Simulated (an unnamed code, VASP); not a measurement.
# Al: results and run times by method

The system is a slab of composition Al. A run at the r²SCAN level (1 atom, 17×17×1 k mesh) finished in 7.5 s in the unnamed code, on 1 thread of an Intel Xeon Platinum 8488C (Sapphire Rapids).

Cell: 1 atom, edges of 2.857, 2.857 and 16.000 Å, angles of 90°. Single point with fields on a grid, computed with VASP 6.6.1. Settings: plane waves to 400 eV with PAW (Al); a 14×14×1 k mesh; no spin polarisation; PBE. Result: no gap.

Another structure of this composition: 1 atom, edges of 2.824, 2.824 and 16.000 Å, angles of 90°, 90° and 120°. Single point with forces, stress and fields on a grid, run with the unnamed code. Settings: plane waves to 500 eV with PAW; a 17×17×1 k mesh; no spin polarisation. r²SCAN took 7.5 s on 1 thread of an Intel Xeon Platinum 8488C (Sapphire Rapids). Result: no gap.

The r²SCAN run was launched with `dft run input.yaml --threads 1 --pin off --max-ram 3584MiB --backend cpu --events-out ev --progress --plain --runs-dir out`.

Each time is the wall time of a single run on a host shared with other jobs, which makes it rough. The times of the unnamed code are those of a development build of December 2026. The results hold for the settings shown, and need not be converged.
